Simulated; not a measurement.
# How long does r²SCAN take for BeSnSiH6S?

BeSnSiH6S has 10 atoms, and is taken here as neutral and with spin multiplicity 1. A run at the r²SCAN-D4/def2-SVP level (101 basis functions) took 2.6 s, on 2 threads of an Arm Neoverse V1. Every run below took under ten seconds.

Neighbour distances include: Sn–S 2.50 Å, Sn–Si 2.61 Å, Be–Sn 2.89 Å, Be–S 2.14 Å. Single points, run with an electronic-structure code. Each run used 2 threads of an Arm Neoverse V1.

| Method | Basis | Energy (hartree) | Wall time | Notes |
| --- | --- | --- | --- | --- |
| r²SCAN-D4 | def2-SVP (101 functions) | −920.13139 | 2.6 s | no search from other starts; core potential |
| HF | STO-3G (56 functions) | −6660.05070 | 0.54 s |  |

No ratio is drawn from the two times, since the runs differ in settings.

The r²SCAN-D4/def2-SVP run was launched with `dft run input.yaml --threads 2 --pin off --max-ram 4350MiB --events-out events.jsonl --progress --plain --runs-dir runs`.

Each time is the wall time of a single run on a host shared with other jobs, which makes it rough. The times of the program are those of a development build of December 2026. Unless noted, its times include a search for a lower state from other starts. Results belong to these settings; their convergence is not shown here.
